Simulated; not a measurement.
How long does r²SCAN take for SiN3H3?

SiN3H3 (SMILES [NH][SiH]=[N+]=N) has 7 atoms, and is taken here with a charge of +1 and with spin multiplicity 2. A run at the r²SCAN-D4/def2-SVP level (75 basis functions) took 8.4 s, on 1 thread of an AMD EPYC (Zen 3). Every run below took under ten seconds.

Neighbour distances: Si–N 1.60 to 1.87 Å, N–N 1.15 Å, Si–H 1.44 Å, N–H 1.01 to 1.03 Å. Single points, computed with an electronic-structure code. Settings: unrestricted. Each run used 1 thread of an AMD EPYC (Zen 3).

Method     Basis                    Energy (hartree)  Wall time  Notes
r²SCAN-D4  def2-SVP (75 functions)  −454.81724        8.4 s      no search from other starts
HF         STO-3G (27 functions)    −448.22547        2.2 s

No ratio is drawn from the two times, since the runs differ in settings. ⟨S²⟩ of the unrestricted determinant reaches 1.53, against 0.75 for a pure spin state.

The r²SCAN-D4/def2-SVP run was launched with:
    dft run input.yaml --threads 1 --pin off --max-ram 2610MiB --events-out events.jsonl --progress --plain --runs-dir runs

Each time is the wall time of a single run on a shared host, where other jobs can slow it. The program was a development build of December 2026, and later builds may differ in speed. Unless noted, its times include a search for a lower state from other starts. The results hold for the settings shown, and need not be converged.
